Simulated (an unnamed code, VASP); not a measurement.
# In3Al5As8: PBEsol and HSE06

The system is a periodic cell of composition In3Al5As8. A run at the HSE06 level (64 atoms, 1×1×1 shifted k mesh) finished in 49 s in the unnamed code, on one NVIDIA GB300 GPU and 8 threads of an Arm Neoverse V2.

Cell: 64 atoms, space group P1, edges of 11.646 Å, angles of 90°, 24.68 Å³ per atom. Single point with forces, populations and analysis of states, computed with the unnamed code. Settings: plane waves to 420 eV with PAW; a 1×1×1 shifted k mesh; no spin polarisation; symmetry off. HSE06 took 49 s on one NVIDIA GB300 GPU and 8 threads of an Arm Neoverse V2. Result: gap 2.56 eV, largest force 0.046 eV/Å.

The cell is the same as above. Single point with forces and stress, run with VASP 6.6.1. Settings: plane waves to 520 eV with PAW (Al, As, In_d); a 1×1×1 shifted k mesh; no spin polarisation; symmetry off. PBEsol result: gap 1.68 eV, pressure 0.2 GPa, largest force 0.091 eV/Å.

The HSE06 run was launched with `dft run in.yaml --threads 8 --pin off --max-ram 118750MiB --runs-dir r --events-out ev --progress --plain --backend cuda --devices 0,`.

Each time is the wall time of a single run on a host shared with other jobs, which makes it rough. Other jobs may have used the GPU too. The times of the unnamed code are those of a development build of December 2026. Gaps are read on the k mesh, which can miss the band edges. Results belong to these settings; their convergence is not shown here.
